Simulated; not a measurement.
Timings for Zn4Se4: PBE, PBE0 and more

Zn4Se4 has 8 atoms, and is taken here as neutral and with spin multiplicity 3, which need not be its ground state. A run at the PBE0-D4/def2-SVP level (252 basis functions) took 3.4 min, on 4 threads of an Arm Neoverse V1. Every run below took under five minutes.

Neighbour distances: Zn–Se 2.48 Å, Zn–Zn 2.75 Å. Single points, computed with an electronic-structure code. Settings: def2-SVP (252 functions); unrestricted; no search from other starts. Each run used 4 threads of an Arm Neoverse V1.

Method     Energy (hartree)  Wall time  Notes
PBE-D4     −16719.36316      64 s       started from an earlier run
r²SCAN-D4  −16721.81204      2.8 min    started from an earlier run
PBE0-D4    −16719.76100      3.4 min

No ratio to PBE-D4 is drawn for r²SCAN-D4 or PBE0-D4, because of different settings or a start from an earlier run.

The PBE0-D4 run was launched with:
    dft run in.yaml --threads 4 --pin off --events-out ev --progress --plain --max-ram 6963MiB

Each time is the wall time of a single run on a shared host, where other jobs can slow it. The program was a development build of December 2026, and later builds may differ in speed. Results belong to these settings; their convergence is not shown here.
